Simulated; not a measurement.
# The cost of calculations on C3H5BrSi

C3H5BrSi (SMILES C#C[SiH](C)Br) has 10 atoms, and is taken here as neutral and with spin multiplicity 1. A run at the CCSD(T)/def2-TZVPP level (253 basis functions) finished in 3.5 min, on 4 threads of an Arm Neoverse V1.

Neighbour distances include: Si–Br 2.23 Å, Si–C 1.82 to 1.85 Å, C–C 1.21 Å, Si–H 1.48 Å. Single points, computed with an electronic-structure code. Each one ran with 4 threads of an Arm Neoverse V1.

| Method | Basis | Energy (hartree) | Correlation energy (hartree) | HOMO–LUMO gap (eV) | Dipole (D) | Wall time | Notes |
| --- | --- | --- | --- | --- | --- | --- | --- |
| BLYP-D4 | def2-TZVPP (253 functions) | −2981.01981 | – | 5.43 | – | 2.6 s |  |
| revPBE-D4 | def2-TZVPP (253 functions) | −2980.74001 | – | 5.47 | – | 2.2 s |  |
| B97M-V | def2-TZVPP (253 functions) | −2980.50282 | – | 6.09 | – | 11 s |  |
| r²SCAN-D4 | def2-TZVPP (253 functions) | −2980.92196 | – | 5.98 | 2.01 | 5.5 s | also forces |
| HSE06-D4 | def2-TZVPP (253 functions) | −2980.46289 | – | 6.82 | – | 3.9 s |  |
| LC-ωPBE | def2-TZVPP (253 functions) | −2980.49731 | – | 12.55 | – | 3.0 s |  |
| PBE0-D4 | def2-TZVPP (253 functions) | −2980.47248 | – | 7.60 | – | 3.7 s |  |
| PBE-QIDH | def2-TZVPP (253 functions) | −2980.05538 | – | – | – | 6.5 s | 17 frozen orbitals |
| MP2 | def2-QZVPP (480 functions) | −2979.22544 | −1.22773 | – | – | 28 s | 17 frozen orbitals |
| RPA@PBE | def2-TZVPP (253 functions) | −2979.27833 | −1.40057 | – | – | 5.5 s | 17 frozen orbitals |
| CCSD(T) | def2-TZVPP (253 functions) | −2978.87877 | −0.94431 | – | – | 3.5 min | 17 frozen orbitals |

On like hardware and at like settings, PBE-QIDH/def2-TZVPP took about 2.5 times as long as BLYP-D4/def2-TZVPP, RPA@PBE/def2-TZVPP about 2.2 times and CCSD(T)/def2-TZVPP about 81 times. No ratio to BLYP-D4/def2-TZVPP is drawn for r²SCAN-D4/def2-TZVPP or MP2/def2-QZVPP, since the runs differ in settings.

The CCSD(T)/def2-TZVPP run was launched with `dft run in.yaml --threads 4 --pin off --events-out ev --progress --plain --max-ram 10444MiB`.

Each time is the wall time of a single run on a shared host, where other jobs can slow it. The program was a development build of December 2026, and later builds may differ in speed. Unless noted, its times include a search for a lower state from other starts. The results hold for the settings shown, and need not be converged.
